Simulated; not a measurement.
# C5H7ClF2O: results and run times by method

C5H7ClF2O (SMILES CCOC(F)=C(Cl)CF) has 16 atoms, and is taken here as neutral and with spin multiplicity 1. A run at the r²SCAN-D4/def2-SVP level (165 basis functions) needed 2.7 s, on 4 threads of an Arm Neoverse V1. Every run below took under ten seconds.

Neighbour distances include: C–Cl 1.73 Å, C–F 1.34 to 1.36 Å, C–O 1.33 to 1.43 Å, C–C 1.33 to 1.52 Å. Single points, run with an electronic-structure code. Each one ran with 4 threads of an Arm Neoverse V1.

| Method | Basis | Energy (hartree) | Wall time | Notes |
| --- | --- | --- | --- | --- |
| r²SCAN-D4 | def2-SVP (165 functions) | −929.04377 | 2.7 s | no search from other starts |
| HF | STO-3G (56 functions) | −915.56540 | 0.28 s |  |

No ratio is drawn from the two times, since the runs differ in settings.

The r²SCAN-D4/def2-SVP run was launched with `dft run input.yaml --threads 4 --pin off --max-ram 7830MiB --events-out events.jsonl --progress --plain --runs-dir runs`.

Each time is the wall time of a single run on a host shared with other jobs, which makes it rough. The times of the program are those of a development build of December 2026. Unless noted, its times include a search for a lower state from other starts. Results belong to these settings; their convergence is not shown here.
